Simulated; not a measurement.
# GaSiH5Se at 12 levels of theory: results, times and hardware

GaSiH5Se (SMILES [SiH3][Se][GaH2]) has 8 atoms, and is taken here as neutral and with spin multiplicity 1. A run at the CCSD(T)/def2-TZVPP level (208 basis functions) needed 55 s, on 4 threads of an Intel Xeon Platinum 8175M (Skylake). Every run below took under a minute.

Neighbour distances: Ga–Se 2.32 Å, Si–Se 2.28 Å, Ga–H 1.56 Å, Si–H 1.48 Å. Single points, run with an electronic-structure code. Hardware for each run: 4 threads of an Intel Xeon Platinum 8175M (Skylake).

| Method | Basis | Energy (hartree) | Correlation energy (hartree) | HOMO–LUMO gap (eV) | Dipole (D) | Wall time | Notes |
| --- | --- | --- | --- | --- | --- | --- | --- |
| BLYP-D4 | def2-TZVPP (208 functions) | −4619.06368 | – | 3.67 | – | 1.6 s |  |
| revPBE-D4 | def2-TZVPP (208 functions) | −4618.57476 | – | 3.82 | – | 1.7 s |  |
| B97M-V | def2-TZVPP (208 functions) | −4618.08050 | – | 4.13 | – | 6.0 s |  |
| r²SCAN-D4 | def2-TZVPP (208 functions) | −4618.91110 | – | 4.24 | 0.93 | 3.5 s | also forces |
| HF | aug-pcseg-2 (283 functions) | −4615.02435 | – | – | 1.31 | 7.0 s | also forces |
| HSE06-D4 | def2-TZVPP (208 functions) | −4618.29689 | – | 4.80 | – | 3.1 s |  |
| LC-ωPBE | def2-TZVPP (208 functions) | −4618.29047 | – | 10.10 | – | 2.5 s |  |
| PBE0-D4 | def2-TZVPP (208 functions) | −4618.30190 | – | 5.56 | – | 2.6 s |  |
| B2PLYP | def2-TZVPP (208 functions) | −4618.08813 | – | – | – | 4.3 s | 23 frozen orbitals |
| MP2 | def2-QZVPP (398 functions) | −4616.28895 | −1.19284 | – | – | 18 s | 23 frozen orbitals |
| RPA@PBE | def2-TZVPP (208 functions) | −4615.97974 | −1.04788 | – | – | 3.2 s | 23 frozen orbitals |
| CCSD(T) | def2-TZVPP (208 functions) | −4615.68600 | −0.68664 | – | – | 55 s | 23 frozen orbitals |

With matching settings and hardware, B2PLYP/def2-TZVPP took about 2.8 times as long as BLYP-D4/def2-TZVPP, RPA@PBE/def2-TZVPP about 2.1 times and CCSD(T)/def2-TZVPP about 35 times. No ratio to BLYP-D4/def2-TZVPP is drawn for r²SCAN-D4/def2-TZVPP or MP2/def2-QZVPP, since the runs differ in settings.

The CCSD(T)/def2-TZVPP run was launched with `dft run in.yaml --threads 4 --pin off --events-out ev --progress --plain --max-ram 10444MiB`.

Each time is the wall time of a single run on a host shared with other jobs, which makes it rough. The program was a development build of December 2026, and later builds may differ in speed. Unless noted, its times include a search for a lower state from other starts. The results hold for the settings shown, and need not be converged.
